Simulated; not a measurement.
YRu2Sn2 at 2 levels of theory: results, times and hardware

The system is a crystal of composition YRu2Sn2. A relaxation of cell and atoms at the r²SCAN level (5 atoms, 12×12×12 k mesh) needed 1.7 min, on 1 thread of an AMD EPYC 9R45 (Zen 5).

Starting cell: 5 atoms, space group I4/mmm, edges of 6.143 Å, angles of 137.1°, 137.1° and 62.4°, 21.26 Å³ per atom. Relaxation of cell and atoms, computed with an electronic-structure code. Settings: plane waves to 500 eV with PAW; a 12×12×12 k mesh; no spin polarisation. r²SCAN took 1.7 min on 1 thread of an AMD EPYC 9R45 (Zen 5). Result: relaxed volume 21.29 Å³/atom, no gap.

Another cell: 5 atoms, space group I4/mmm, edges of 4.395, 4.395 and 6.289 Å, angles of 69.5°, 69.5° and 90°, 21.12 Å³ per atom. Single point with forces, stress, bands on a path, DOS, Bader charges, populations and fields on a grid, run with an electronic-structure code. Settings: plane waves to 420 eV with PAW; a 6×6×6 k mesh; no spin polarisation; started from an earlier run. PBE took 52 s on 1 thread of an Arm Neoverse V2. Result: no gap, pressure 1.2 GPa, largest force 1.428 eV/Å.

The forces show that the atoms are well away from equilibrium.

The r²SCAN run was launched with:
    dft run input.yaml --threads 1 --pin off --max-ram 2560MiB --backend cpu --events-out ev --progress --plain --runs-dir out

Times are wall-clock times, each measured once on a shared host, where other jobs can slow it. The program was a development build of December 2026, and later builds may differ in speed. The results hold for the settings shown, and need not be converged.
